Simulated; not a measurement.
# IrBr2F at 2 levels of theory: results, times and hardware

The system is a crystal of composition IrBr2F. A run at the r²SCAN level (4 atoms, 8×8×10 k mesh) needed 33 s, on 1 thread of an AMD EPYC 9R45 (Zen 5). Every run below took under a minute.

Cell: 4 atoms, space group P4/mmm, edges of 5.091, 5.091 and 4.090 Å, angles of 90°, 26.51 Å³ per atom. Single points with forces, stress and populations, computed with an electronic-structure code. Settings: an 8×8×10 k mesh; spin-polarised. Each one ran with 1 thread of an AMD EPYC 9R45 (Zen 5).

| Method | Basis | Gap (eV) | Pressure (GPa) | Net moment (μB) | Wall time | Notes |
| --- | --- | --- | --- | --- | --- | --- |
| PBE | PAW, 420 eV | none | 0.0 | 1.40 | 49 s | also bands on a path, DOS, Bader charges and fields on a grid |
| r²SCAN | PAW, 500 eV | none | −2.1 | 1.34 | 33 s |  |

No ratio is drawn from the two times, since the runs differ in settings.

The r²SCAN run was launched with `dft run input.yaml --threads 1 --pin off --max-ram 2560MiB --backend cpu --events-out ev --progress --plain --runs-dir out`.

Each time is the wall time of a single run on a shared host, where other jobs can slow it. The program was a development build of December 2026, and later builds may differ in speed. With spin, its times can include a search for a lower state. Some runs may not have reached the lowest state. Results belong to these settings; their convergence is not shown here.
